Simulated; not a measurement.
# Timings for V2S3: PBE, RPA@PBE and more

V2S3 has 5 atoms, and is taken here as neutral and with spin multiplicity 1. A run at the RPA@PBE/def2-TZVP level (201 basis functions) needed 23 s, on 4 threads of an Arm Neoverse V2, building on an earlier run. Every run below took under a minute.

Neighbour distances: V–V 1.98 Å, V–S 2.25 to 2.29 Å. Single points, computed with an electronic-structure code. Settings: def2-TZVP (201 functions); no search from other starts; started from an earlier run. Each one ran with 4 threads of an Arm Neoverse V2.

| Method | Energy (hartree) | Correlation energy (hartree) | HOMO–LUMO gap (eV) | Dipole (D) | Wall time | Notes |
| --- | --- | --- | --- | --- | --- | --- |
| PBE-D4 | −3081.86460 | – | 0.00 | 1.04 | 3.5 s | also forces |
| r²SCAN-D4 | −3082.64349 | – | 0.17 | – | 8.0 s |  |
| B3LYP-D4 | −3082.81848 | – | 1.60 | – | 6.5 s |  |
| PBE0-D4 | −3081.88702 | – | 1.99 | – | 9.5 s |  |
| r²SCANh-D4 | −3082.57641 | – | 0.95 | – | 10 s |  |
| RPA@PBE | −3080.38143 | −2.33924 | – | – | 23 s | 25 frozen orbitals |

No ratio to PBE-D4 is drawn for the higher levels, since the runs differ in settings.

The RPA@PBE run was launched with `dft run in.yaml --threads 4 --pin off --events-out ev --progress --plain --max-ram 4787MiB`.

Times are wall-clock times, each measured once on a host shared with other jobs, which makes it rough. The times of the program are those of a development build of December 2026. Results belong to these settings; their convergence is not shown here.
